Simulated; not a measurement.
C2Cr2 at 9 levels of theory: results, times and hardware

C2Cr2 has 4 atoms, and is taken here as neutral and with spin multiplicity 1. A run at the RPA@PBE/def2-TZVP level (152 basis functions) finished in 2.8 s, on 4 threads of an AMD EPYC 9R45 (Zen 5), building on an earlier run.

Neighbour distances: Cr–Cr 1.70 Å, Cr–C 1.95 to 2.27 Å, C–C 1.34 Å. Single points, run with an electronic-structure code. Settings: def2-TZVP (152 functions); no search from other starts; started from an earlier run. Each run used 4 threads of an AMD EPYC 9R45 (Zen 5).

Method        Energy (hartree)  Correlation energy (hartree)  HOMO–LUMO gap (eV)  Wall time  Notes
LDA           −2159.86622       –                             0.97                0.45 s
PBE-D4        −2164.47256       –                             1.04                0.65 s
r²SCAN-D4     −2164.86759       –                             1.38                1.3 s
HF            −2161.76543       –                             7.80                8.5 s
CAM-B3LYP-D4  −2164.92119       –                             5.19                2.4 s
r²SCAN0-D4    −2164.67744       –                             3.36                3.6 s
ωB97M-V       −2164.71132       –                             6.85                9.0 s
MP2           −2163.13113       −1.36569                      –                   12 s       12 frozen orbitals
RPA@PBE       −2163.69295       −2.21661                      –                   2.8 s      12 frozen orbitals

No ratio to PBE-D4 is drawn for the higher levels, because of a start from an earlier run.

The RPA@PBE run was launched with:
    dft run in.yaml --threads 4 --pin off --events-out ev --progress --plain --max-ram 3916MiB

Times are wall-clock times, each measured once on a shared host, where other jobs can slow it. The program was a development build of December 2026, and later builds may differ in speed. The results hold for the settings shown, and need not be converged.
